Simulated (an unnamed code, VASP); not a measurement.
The cost of calculations on MnO

The system is a crystal of composition MnO. A run at the HSE06 level (2 atoms, 5×5×5 k mesh) took 74 s in the unnamed code, on one NVIDIA H100 GPU and 2 threads of an AMD EPYC 7R13 (Zen 3).

Cell: 2 atoms, space group F-43m, edges of 3.446 Å, angles of 60°, 14.46 Å³ per atom. Single points with forces and stress, computed with the unnamed code. Settings: plane waves to 420 eV with PAW; spin-polarised.

Method  k mesh  Gap (eV)  Pressure (GPa)  Net moment (μB)  Wall time  Hardware                                            Notes
PBE+U   7×7×7   none      −1.6            5.00             2.2 s      2 threads, Arm Neoverse V2                          U = 3 eV on Mn; also populations and fields on a grid
HF      5×5×5   9.24      0.1             5.00             20 s       1 × NVIDIA H100 + 2 threads, AMD EPYC 7R13 (Zen 3)
HSE06   5×5×5   0.40      −5.9            5.00             74 s       1 × NVIDIA H100 + 2 threads, AMD EPYC 7R13 (Zen 3)  also bands on a path
PBE0    5×5×5   1.11      −6.0            5.00             61 s       1 × NVIDIA H100 + 2 threads, AMD EPYC 7R13 (Zen 3)

No ratio to PBE+U is drawn for HSE06 or PBE0, since the runs differ in hardware and settings.

Starting cell: 2 atoms, space group F-43m, edges of 3.591 Å, angles of 60°, 16.37 Å³ per atom. Relaxation of cell and atoms, computed with the unnamed code. Further output: populations. Settings: plane waves to 500 eV with PAW; a 6×6×6 k mesh; spin-polarised. r²SCAN took 29 s on 1 thread of an Arm Neoverse V1. Result: relaxed volume 13.57 Å³/atom, no gap, net moment 5.00 μB.

Cell: 2 atoms, space group F-43m, edges of 3.446 Å, angles of 60°, 14.46 Å³ per atom. Single points with populations, run with VASP 6.6.1. Settings: plane waves to 520 eV with PAW (Mn_pv, O); spin-polarised.

Method   k mesh  Gap (eV)  Pressure (GPa)  Net moment (μB)  Hardware                                          Notes
PBE      8×8×8   none      −4.5            5.00             1 MPI rank, AMD EPYC 7R13 (Zen 3)                 also fields on a grid
HF       5×5×5   9.24      0.8             5.00             1 MPI rank, Intel Xeon Platinum 8375C (Ice Lake)
r²SCAN0  5×5×5   1.49      −7.0            5.00             1 MPI rank, AMD EPYC 7R13 (Zen 3)

The starting cell is the same as just above. Relaxation of cell and atoms, computed with the unnamed code. Settings: plane waves to 420 eV with PAW; a 5×5×5 k mesh; spin-polarised. HSE06 took 1.8 min on one NVIDIA H100 GPU and 2 threads of an AMD EPYC 7R13 (Zen 3). Result: relaxed volume 13.70 Å³/atom, gap 0.28 eV, net moment 5.00 μB.

Each step of the r²SCAN0 run was launched with:
    mpirun -np 1 vasp_std > vasp.out

Each time is the wall time of a single run on a host shared with other jobs, which makes it rough. Other jobs may have used the GPU too. The times of the unnamed code are those of a development build of December 2026. With spin, its times can include a search for a lower state. Gaps are read on the k mesh, which can miss the band edges. Some runs may not have reached the lowest state. Results belong to these settings; their convergence is not shown here.
